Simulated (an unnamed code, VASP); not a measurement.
# What PBE and HSE06 cost for GaBBi2

The system is a crystal of composition GaBBi2. A run at the HSE06 level (4 atoms, 4×4×2 k mesh) finished in the unnamed code, on 4 threads of an Arm Neoverse V1.

Cell: 4 atoms, space group P-4m2, edges of 4.170, 4.170 and 6.024 Å, angles of 90°, 26.18 Å³ per atom. Single points with forces and stress, computed with the unnamed code. Settings: no spin polarisation.

| Method | Basis | k mesh | Gap (eV) | Pressure (GPa) | Largest force (eV/Å) | Hardware | Notes |
| --- | --- | --- | --- | --- | --- | --- | --- |
| PBE | PAW, 420 eV | 6×6×4 | none | 1.7 | 0.228 | 2 threads, Arm Neoverse V1 | also bands on a path and fields on a grid |
| r²SCAN | PAW, 500 eV | 6×6×4 | none | 0.0 | 0.005 | 2 threads, Arm Neoverse V1 | also bands on a path and fields on a grid |
| HSE06 | PAW, 420 eV | 4×4×2 | none | 0.0 | 0.167 | 4 threads, Arm Neoverse V1 |  |

No ratio to PBE is drawn for r²SCAN or HSE06, since the runs differ in hardware or settings.

The cell is the same as above. Single points with forces and stress, computed with VASP 6.6.1. Settings: no spin polarisation.

| Method | Basis | k mesh | Gap (eV) | Pressure (GPa) | Largest force (eV/Å) | Wall time | Hardware | Notes |
| --- | --- | --- | --- | --- | --- | --- | --- | --- |
| PBE | PAW (B, Bi_d, Ga_d), 500 eV | 6×6×4 | none | 1.8 | 0.234 | 53 s | 1 MPI rank, AMD EPYC (Zen 5) | also fields on a grid |
| r²SCAN | PAW (B, Bi_d, Ga_d), 550 eV | 4×4×4 | none | 0.2 | 0.025 | 1.8 min | 1 MPI rank, Intel Xeon |  |
| HSE06 | PAW (B, Bi_d, Ga_d), 420 eV | 4×4×2 | none | 0.0 | 0.169 | 36 min | 1 MPI rank, Intel Xeon |  |

No ratio to PBE is drawn for r²SCAN or HSE06, since the runs differ in hardware and settings. The times of r²SCAN and HSE06 include a first step with PBE, which took 30 s and 14 s.

Starting cell: 4 atoms, space group P-4m2, edges of 4.201, 4.201 and 6.127 Å, angles of 90°, 27.03 Å³ per atom. Relaxation of cell and atoms, computed with VASP 6.6.1. Settings: plane waves to 550 eV with PAW (B, Bi_d, Ga_d); a 6×6×4 k mesh; no spin polarisation. r²SCAN took 29 min with 1 MPI rank on an AMD EPYC 9R14 (Zen 4). Result: relaxed volume 26.18 Å³/atom, no gap.

The time of r²SCAN includes a first relaxation with PBE, which took 86 s.

The HSE06 (unnamed code) run was launched with `dft run input.yaml --threads 4 --pin off --max-ram 3686MiB --backend cpu --events-out ev --progress --plain --runs-dir out`.

Times are wall-clock times, each measured once on a host shared with other jobs, which makes it rough. The 4×4×2 mesh is coarse, and a denser one would cost more. The results hold for the settings shown, and need not be converged.
